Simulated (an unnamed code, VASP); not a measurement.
# Timings for LuAgGa: r²SCAN

The system is a periodic cell of composition LuAgGa. A run at the r²SCAN level (24 atoms, 3×3×3 k mesh) needed 18 s in the unnamed code, on 8 threads of an Intel Xeon 6975P-C (Granite Rapids).

Cell: 24 atoms, space group C2/m, edges of 8.243, 8.243 and 8.928 Å, angles of 105.3°, 105.9° and 114.7°, 19.91 Å³ per atom. Single point with forces and stress, run with the unnamed code. Settings: plane waves to 500 eV with PAW; a 3×3×3 k mesh; no spin polarisation. r²SCAN took 18 s on 8 threads of an Intel Xeon 6975P-C (Granite Rapids). Result: no gap, pressure 0.0 GPa, largest force 0.053 eV/Å.

Another cell: 24 atoms, space group C2/m, edges of 8.158, 8.158 and 8.867 Å, angles of 105.4°, 106.2° and 114.1°, 19.43 Å³ per atom. Single point with forces and stress, run with VASP 6.6.1. Settings: plane waves to 600 eV with PAW (Ag, Ga_d, Lu); a 3×3×3 k mesh; no spin polarisation; PBEsol. Result: no gap, pressure 0.1 GPa, largest force 0.058 eV/Å.

The r²SCAN run was launched with `dft run input.yaml --threads 8 --pin off --max-ram 14336MiB --backend cpu --events-out ev --progress --plain --runs-dir out`.

Times are wall-clock times, each measured once on a host shared with other jobs, which makes it rough. The times of the unnamed code are those of a development build of December 2026. Results belong to these settings; their convergence is not shown here.
